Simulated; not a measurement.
# The cost of calculations on SiF

SiF has 2 atoms, and is taken here with a charge of −1 and with spin multiplicity 1. A run at the CCSD(T)/aug-cc-pVDZ level (50 basis functions) took 0.87 s, on 1 thread of an Arm Neoverse V2. Every run below took under a minute.

Neighbour distances: Si–F 1.69 Å. The geometry need not be a minimum. Single points, run with an electronic-structure code. Settings: aug-cc-pVDZ (50 functions). Each run used 1 thread of an Arm Neoverse V2.

| Method | Energy (hartree) | Correlation energy (hartree) | Wall time | Notes |
| --- | --- | --- | --- | --- |
| PBE | −389.11162 | – | 6.0 s | unrestricted |
| r²SCAN | −389.28270 | – | 11 s | unrestricted |
| HF | −388.38597 | – | 1.6 s | unrestricted |
| B3LYP | −389.37293 | – | 6.0 s | unrestricted |
| PBE0 | −389.13430 | – | 3.4 s | unrestricted |
| ωB97M-V | −389.30649 | – | 9.5 s | unrestricted |
| PBE-QIDH | −389.00930 | – | 2.7 s | 6 frozen orbitals; unrestricted |
| MP2 | −388.64202 | −0.29504 | 0.93 s | 6 frozen orbitals; no search from other starts; also forces |
| RPA@PBE | −388.81440 | −0.45181 | 8.5 s | 6 frozen orbitals; unrestricted |
| CCSD(T) | −388.67162 | −0.32464 | 0.87 s | 6 frozen orbitals |

No ratio to PBE is drawn for the higher levels, because of different settings or searches for a lower state. The highest filled level lies above zero in at least one run, where the extra charge is then held only by the finite basis. ⟨S²⟩ of the unrestricted determinant reaches 1.04, against 0.00 for a pure spin state.

Another geometry was used too. No bond of normal length joins Si and F, which come within 3.69 Å. The geometry need not be a minimum. Single points, run with an electronic-structure code. Settings: aug-cc-pVDZ (50 functions). Hardware for each run: 1 thread of an Arm Neoverse V2.

| Method | Energy (hartree) | Wall time | Notes |
| --- | --- | --- | --- |
| PBE | −389.01515 | 12 s | unrestricted |
| MRCISD+Q(2,2) | −388.56567 | 2.5 s | frozen core |

No ratio is drawn from the two times, since the runs differ in settings. ⟨S²⟩ of the unrestricted determinant reaches 1.01, against 0.00 for a pure spin state.

The CCSD(T) run was launched with `dft run in.yaml --threads 1 --pin off --events-out ev --progress --plain --max-ram 2393MiB`.

Each time is the wall time of a single run on a shared host, where other jobs can slow it. The program was a development build of December 2026, and later builds may differ in speed. Unless noted, its times include a search for a lower state from other starts. The results hold for the settings shown, and need not be converged.
